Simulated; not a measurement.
# GaPNH4F: results and run times by method

GaPNH4F (SMILES [NH2][Ga]([F])[PH2]) has 8 atoms, and is taken here as neutral and with spin multiplicity 3, which need not be its ground state. A run at the PBE0/def2-TZVPD level (210 basis functions) needed 32 s, on 2 threads of an Arm Neoverse V2. Every run below took under a minute.

Neighbour distances include: Ga–P 2.30 Å, Ga–F 1.76 Å, Ga–N 1.80 Å, P–H 1.43 Å. Single point, run with an electronic-structure code. Settings: def2-TZVPD (210 functions); unrestricted. PBE0 took 32 s on 2 threads of an Arm Neoverse V2. Result: energy −2422.64190 hartree.

Another geometry was used too. Neighbour distances include: Ga–P 2.33 Å, Ga–F 1.78 Å, Ga–N 1.85 Å, P–H 1.40 Å. Single point, run with an electronic-structure code. Settings: def2-SVP (98 functions); unrestricted; no search from other starts. r²SCAN-D4 took 3.0 s on 2 threads of an Arm Neoverse V2. Result: energy −2422.53262 hartree.

The PBE0/def2-TZVPD run was launched with `dft run input.yaml --threads 2 --pin off --max-ram 4350MiB --events-out events.jsonl --progress --plain --runs-dir runs`.

Times are wall-clock times, each measured once on a host shared with other jobs, which makes it rough. The program was a development build of December 2026, and later builds may differ in speed. Unless noted, its times include a search for a lower state from other starts. Results belong to these settings; their convergence is not shown here.
